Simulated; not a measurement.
# The cost of calculations on Li33F31

The system is a supercell of composition Li33F31 with a charge of −1 per cell. A run at the HSE06 level (64 atoms, 1×1×1 shifted k mesh) needed 13 s, on one NVIDIA GB200 GPU and 8 threads of an Arm Neoverse V2.

Cell: 64 atoms, edges of 8.015 Å, angles of 90°, 8.05 Å³ per atom. Single point with forces, populations and analysis of states, run with an electronic-structure code. Settings: plane waves to 420 eV with PAW; a 1×1×1 shifted k mesh; spin-polarised; symmetry off. HSE06 took 13 s on one NVIDIA GB200 GPU and 8 threads of an Arm Neoverse V2. Result: gap 1.75 eV, largest force 0.229 eV/Å, net moment 1.00 μB.

Starting cell: 64 atoms, edges of 8.015 Å, angles of 90°, 8.05 Å³ per atom. Its atoms' positions may differ from those above. Relaxation of the atoms, computed with an electronic-structure code. Further output: populations. Settings: plane waves to 420 eV with PAW; a 1×1×1 shifted k mesh; spin-polarised; symmetry off. PBEsol took 12 s on one NVIDIA GB200 GPU and 8 threads of an Arm Neoverse V2. Result: gap 0.79 eV, net moment 1.00 μB.

The HSE06 run was launched with `dft run in.yaml --threads 8 --pin off --max-ram 118750MiB --runs-dir r --events-out ev --progress --plain --backend cuda --devices 0, --max-vram 170GiB`.

Each time is the wall time of a single run on a shared host, where other jobs can slow it. Other jobs may have used the GPU too. The times of the program are those of a development build of December 2026. With spin, its times can include a search for a lower state. Gaps lie between the cell's highest filled and lowest empty level on the k mesh. The 1×1×1 mesh is coarse, and a denser one would cost more. Some runs may not have reached the lowest state. Results belong to these settings; their convergence is not shown here.
